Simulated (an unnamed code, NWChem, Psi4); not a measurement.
# Timings for GeF2: PBE, CCSD(T) and more

GeF2 (SMILES [F][Ge][F]) has 3 atoms, and is taken here as neutral and with spin multiplicity 1. A run at the CCSD(T)/x2c-QZVPall level (197 basis functions) finished in 63 s in the unnamed code, on 1 thread of an Arm Neoverse V1.

Neighbour distances: Ge–F 1.74 Å. Single points, computed with the unnamed code.

| Method | Basis | Energy (hartree) | Correlation energy (hartree) | HOMO–LUMO gap (eV) | Wall time | Hardware | Notes |
| --- | --- | --- | --- | --- | --- | --- | --- |
| BLYP | def2-TZVPP (110 functions) | −2276.92165 | – | 4.28 | 3.6 s | 1 thread, Intel Xeon 6975P-C (Granite Rapids) |  |
| PBE | def2-TZVPP (110 functions) | −2276.36535 | – | 4.29 | 3.6 s | 1 thread, Intel Xeon 6975P-C (Granite Rapids) |  |
| r²SCAN | def2-TZVPP (110 functions) | −2276.76998 | – | 4.68 | 6.3 s | 1 thread, Intel Xeon 6975P-C (Granite Rapids) |  |
| HF | def2-TZVPP (110 functions) | −2274.41538 | – | 12.20 | 3.3 s | 1 thread, Intel Xeon 6975P-C (Granite Rapids) |  |
| B3LYP | def2-TZVPP (110 functions) | −2276.91103 | – | 5.94 | 5.1 s | 1 thread, Intel Xeon 6975P-C (Granite Rapids) |  |
| PBE0 | def2-TZVPP (110 functions) | −2276.40756 | – | 6.36 | 4.2 s | 1 thread, Intel Xeon 6975P-C (Granite Rapids) |  |
| ωB97M-V | def2-TZVPP (110 functions) | −2276.70690 | – | 10.64 | 22 s | 1 thread, Intel Xeon 6975P-C (Granite Rapids) |  |
| B2PLYP | def2-TZVPP (110 functions) | −2276.39556 | – | – | 6.9 s | 1 thread, Intel Xeon 6975P-C (Granite Rapids) | 11 frozen orbitals |
| MP2 | def2-TZVPP (110 functions) | −2275.14367 | −0.72829 | – | 3.9 s | 1 thread, Intel Xeon 6975P-C (Granite Rapids) | 11 frozen orbitals |
| RPA@PBE | def2-TZVPP (110 functions) | −2275.43925 | −1.08243 | – | 7.5 s | 1 thread, Intel Xeon 6975P-C (Granite Rapids) | 11 frozen orbitals |
| SC-NEVPT2(8,6) | aug-cc-pVDZ (82 functions) | −2274.81517 | – | – | 25 s | 1 thread, Arm Neoverse V1 |  |
| CCSD(T) | def2-TZVPP (110 functions) | −2275.16441 | −0.74903 | – | 16 s | 1 thread, Intel Xeon 6975P-C (Granite Rapids) | 11 frozen orbitals |
| CCSD(T) | x2c-QZVPall (197 functions) | −2297.31582 | −0.91280 | – | 63 s | 1 thread, Arm Neoverse V1 | 11 frozen orbitals |
| CCSDT | STO-3G (28 functions) | −2247.91977 | −0.10016 | – | 0.80 s | 1 thread, Arm Neoverse V1 | 11 frozen orbitals |
| CCSDT(Q) | STO-3G (28 functions) | −2247.92139 | −0.10177 | – | 1.3 s | 1 thread, Arm Neoverse V1 | 11 frozen orbitals |
| CCSDTQ | STO-3G (28 functions) | −2247.92072 | −0.10111 | – | 81 s | 1 thread, Arm Neoverse V1 | 11 frozen orbitals |
| full CI | STO-3G (28 functions) | −2247.92067 | – | – | 1.1 s | 1 thread, Arm Neoverse V1 | 11 frozen orbitals |

At the same numerical settings on the same kind of machine, r²SCAN/def2-TZVPP took about 1.7 times as long as PBE/def2-TZVPP, and PBE0/def2-TZVPP about 1.2 times. No ratio to PBE/def2-TZVPP is drawn for some of the others, because of different hardware or settings or possibly different loads on the hosts. MP2/def2-TZVPP gives 97 % of the correlation energy of CCSD(T)/def2-TZVPP.

Neighbour distances at the start: Ge–F 1.74 Å. Geometry optimisations, computed with the unnamed code.

| Method | Basis | Energy (hartree) | Correlation energy (hartree) | Dipole (D) | Wall time | Hardware | Notes |
| --- | --- | --- | --- | --- | --- | --- | --- |
| PBE-D4 | def2-TZVPP (110 functions) | −2276.36746 | – | 2.46 | 6.7 s | 2 threads, Arm Neoverse V1 |  |
| r²SCAN-D4 | def2-TZVPP (110 functions) | −2276.77028 | – | 2.34 | 11 s | 2 threads, Arm Neoverse V1 |  |
| B3LYP-D4 | def2-TZVPP (110 functions) | −2276.91349 | – | 2.64 | 7.7 s | 2 threads, Arm Neoverse V1 |  |
| B2PLYP | def2-TZVPP (110 functions) | −2276.39559 | – | – | 21 s | 2 threads, Arm Neoverse V1 | 11 frozen orbitals |
| MP2 | def2-TZVPP (110 functions) | −2275.14368 | −0.72810 | – | 26 s | 2 threads, AMD EPYC 7571 | 11 frozen orbitals |
| CCSD(T) | cc-pV(T+d)Z | −2275.13754 | −0.69697 | – | 91 s | 4 threads, Intel Xeon Platinum 8259CL (Cascade Lake) | 11 frozen orbitals |

No ratio to PBE-D4/def2-TZVPP is drawn for the higher levels, because of different hardware or settings or possibly different numbers of steps.

Neighbour distances: Ge–F 1.74 Å. Single points, computed with Psi4 1.11. Settings: def2-TZVPP (110 functions).

| Method | Energy (hartree) | Correlation energy (hartree) | HOMO–LUMO gap (eV) | Dipole (D) | Hardware | Notes |
| --- | --- | --- | --- | --- | --- | --- |
| SVWN5 | −2272.46383 | – | 4.28 | 2.37 | 1 thread, AMD EPYC 9R45 (Zen 5) |  |
| r²SCAN | −2276.76980 | – | 4.68 | 2.31 | 1 thread, Intel Xeon Platinum 8488C (Sapphire Rapids) | also forces |
| HF | −2274.41538 | – | 12.20 | 2.70 | 1 thread, Intel Xeon 6975P-C (Granite Rapids) | also forces |
| B3LYP | −2276.91103 | – | 5.94 | 2.55 | 1 thread, Intel Xeon Platinum 8488C (Sapphire Rapids) | also forces |
| B2PLYP | −2276.39559 | – | – | – | 1 thread, Intel Xeon 6975P-C (Granite Rapids) | 11 frozen orbitals; density fitting for correlation |
| MP2 | −2275.14367 | −0.72829 | – | – | 1 thread, Intel Xeon 6975P-C (Granite Rapids) | 11 frozen orbitals |
| MP3 | −2275.12618 | −0.71080 | – | – | 1 thread, Intel Xeon Platinum 8259CL (Cascade Lake) | 11 frozen orbitals |
| CCSD | −2275.14039 | −0.72501 | – | – | 1 thread, AMD EPYC 9R45 (Zen 5) | 11 frozen orbitals |

MP2 gives 100 % of the correlation energy of CCSD.

The geometry is the same as just above. Single points, computed with NWChem 7.3.0.

| Method | Basis | Energy (hartree) | Correlation energy (hartree) | HOMO–LUMO gap (eV) | Dipole (D) | Hardware | Notes |
| --- | --- | --- | --- | --- | --- | --- | --- |
| revPBE | def2-TZVPP (110 functions) | −2276.63585 | – | 4.30 | 2.25 | 1 thread, Intel Xeon 6975P-C (Granite Rapids) | also forces |
| r²SCAN | def2-TZVPP (110 functions) | −2276.76997 | – | 4.68 | 2.31 | 1 thread, Intel Xeon 6975P-C (Granite Rapids) | also forces |
| HF | def2-TZVPP (110 functions) | −2274.41538 | – | 12.20 | 2.70 | 1 thread, Intel Xeon 6975P-C (Granite Rapids) | also forces |
| B3LYP | def2-TZVPP (110 functions) | −2276.91103 | – | 5.94 | 2.55 | 1 thread, Intel Xeon 6975P-C (Granite Rapids) | also forces |
| PBE0-DH | def2-TZVP (110 functions) | −2276.81935 | – | – | – | 1 thread, Intel Xeon Platinum 8581C (Emerald Rapids) | 11 frozen orbitals |
| MP2 | def2-TZVPP (110 functions) | −2275.14367 | −0.72829 | – | – | 1 thread, Intel Xeon 6975P-C (Granite Rapids) | 11 frozen orbitals; also forces |
| CCSD(T) | def2-TZVPP (110 functions) | −2275.16441 | −0.74903 | – | – | 1 thread, Intel Xeon Platinum 8259CL (Cascade Lake) | 11 frozen orbitals |

MP2/def2-TZVPP gives 97 % of the correlation energy of CCSD(T)/def2-TZVPP.

The CCSD(T)/x2c-QZVPall run was launched with `dft run input.yaml --threads 1 --pin off --max-ram 3480MiB --events-out events.jsonl --progress --plain --runs-dir runs`.

Each time is the wall time of a single run on a shared host, where other jobs can slow it. The unnamed code was a development build of December 2026, and later builds may differ in speed. Unless noted, its times include a search for a lower state from other starts. Results belong to these settings; their convergence is not shown here.
